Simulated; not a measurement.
The cost of calculations on CAlN

CAlN has 3 atoms, and is taken here as neutral and with spin multiplicity 1. A run at the CCSD(T)/def2-QZVPP level (184 basis functions) took 4.6 s, on one NVIDIA H100 GPU and 2 threads of an AMD EPYC 7R13 (Zen 3). Every run below took under a minute.

Neighbour distances: Al–N 1.86 Å, C–N 1.18 Å. Single points, run with an electronic-structure code.

Method    Basis                       Energy (hartree)  Correlation energy (hartree)  HOMO–LUMO gap (eV)  Dipole (D)  Wall time  Hardware                                            Notes
LDA       cc-pVDZ (46 functions)      −333.40598        –                             –                   –           0.52 s     1 thread, AMD EPYC 7R13 (Zen 3)
PBE       cc-pVDZ (46 functions)      −335.01294        –                             3.26                –           0.67 s     1 thread, AMD EPYC 7R13 (Zen 3)
r²SCAN    cc-pVDZ (46 functions)      −335.17675        –                             –                   2.64        1.4 s      1 thread, AMD EPYC 7R13 (Zen 3)                     also forces
HF        cc-pVDZ (46 functions)      −334.24569        –                             –                   –           0.58 s     1 thread, AMD EPYC 7R13 (Zen 3)                     unrestricted
B3LYP     cc-pVDZ (46 functions)      −335.28698        –                             –                   –           0.67 s     1 thread, AMD EPYC 7R13 (Zen 3)
PBE0      cc-pVDZ (46 functions)      −335.03674        –                             5.10                2.74        0.79 s     1 thread, AMD EPYC 7R13 (Zen 3)                     also forces
ωB97M-V   cc-pVDZ (46 functions)      −335.23870        –                             8.98                2.87        2.3 s      1 thread, AMD EPYC 7R13 (Zen 3)                     also forces
B2PLYP    cc-pVDZ (46 functions)      −335.06452        –                             –                   –           0.85 s     1 thread, AMD EPYC 7R13 (Zen 3)                     7 frozen orbitals
RPA@PBE   cc-pVDZ (46 functions)      −334.71503        −0.49046                      –                   –           1.1 s      1 thread, AMD EPYC 7R13 (Zen 3)                     7 frozen orbitals
CCSD(T)   cc-pVDZ (46 functions)      −334.58289        −0.33720                      –                   –           1.6 s      1 thread, AMD EPYC 7R13 (Zen 3)                     7 frozen orbitals; also forces
CCSD(T)   def2-QZVPP (184 functions)  −334.71687        −0.42588                      –                   –           4.6 s      1 × NVIDIA H100 + 2 threads, AMD EPYC 7R13 (Zen 3)  7 frozen orbitals
BCCD(T)   cc-pVDZ (46 functions)      −334.58298        −0.33729                      –                   –           0.82 s     1 thread, AMD EPYC 7R13 (Zen 3)                     7 frozen orbitals
CCSDT(Q)  cc-pVDZ (46 functions)      −334.58459        −0.33890                      –                   –           7.0 s      1 thread, AMD EPYC 7R13 (Zen 3)                     7 frozen orbitals
CCSDTQ    cc-pVDZ (46 functions)      −334.58447        −0.33878                      –                   –           25 s       1 × NVIDIA H100 + 2 threads, AMD EPYC 7R13 (Zen 3)  7 frozen orbitals

At the same numerical settings on the same kind of machine, ωB97M-V/cc-pVDZ took about 1.7 times as long as r²SCAN/cc-pVDZ, and CCSD(T)/cc-pVDZ about 1.1 times. No ratio to r²SCAN/cc-pVDZ is drawn for the other higher levels, because of different hardware or settings or a very short run. CCSDTQ/cc-pVDZ lies 1.58 millihartree below CCSD(T)/cc-pVDZ. A busy host probably lengthened the run of CCSDTQ/cc-pVDZ.

Another geometry was used too. Neighbour distances: Al–N 1.79 Å, C–N 1.18 Å. Single points, computed with an electronic-structure code. Settings: cc-pVDZ (46 functions). Each run used 1 thread of an Arm Neoverse V1.

Method  Energy (hartree)  Correlation energy (hartree)  HOMO–LUMO gap (eV)  Wall time  Notes
PBE     −335.00971        –                             3.22                0.72 s
MP2     −334.54358        −0.30029                      –                   0.55 s     7 frozen orbitals; also forces

No cost ratio is given, since the runs differ in settings.

The CCSD(T)/def2-QZVPP run was launched with:
    dft run in.yaml --threads 2 --pin off --events-out ev --progress --plain --max-ram 24576MiB --backend cuda --devices 0, --max-vram 18GiB

Each time is the wall time of a single run on a shared host, where other jobs can slow it. Other jobs may have used the GPU too. The times of the program are those of a development build of December 2026. Unless noted, its times include a search for a lower state from other starts. Results belong to these settings; their convergence is not shown here.
